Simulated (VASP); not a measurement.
# What PBEsol and r²SCAN cost for Pd

The system is a crystal of composition Pd. A relaxation of cell and atoms at the r²SCAN level (1 atom, 6×6×6 k mesh) finished in 30 s in VASP, with 1 MPI rank on an Intel Xeon 6975P-C (Granite Rapids). Every run below took under a minute.

Starting cell: 1 atom, space group Pm-3m, edges of 2.506 Å, angles of 90°, 15.74 Å³ per atom. Relaxations of cell and atoms, computed with VASP 6.6.1. Settings: a 6×6×6 k mesh; no spin polarisation. Each one ran with 1 MPI rank on an Intel Xeon 6975P-C (Granite Rapids).

| Method | Basis | Relaxed volume (Å³/atom) | Gap (eV) | Wall time |
| --- | --- | --- | --- | --- |
| PBEsol | PAW (Pd_sv_GW), 630 eV | 16.92 | none | 11 s |
| r²SCAN | PAW (Pd), 600 eV | 17.41 | none | 30 s |

No cost ratio is given, since the runs differ in settings. The time of r²SCAN includes a first step with PBE, which took 1.8 s.

Each step of the r²SCAN run was launched with `mpirun -np 1 vasp_std > vasp.out`.

Each time is the wall time of a single run on a shared host, where other jobs can slow it. The results hold for the settings shown, and need not be converged.
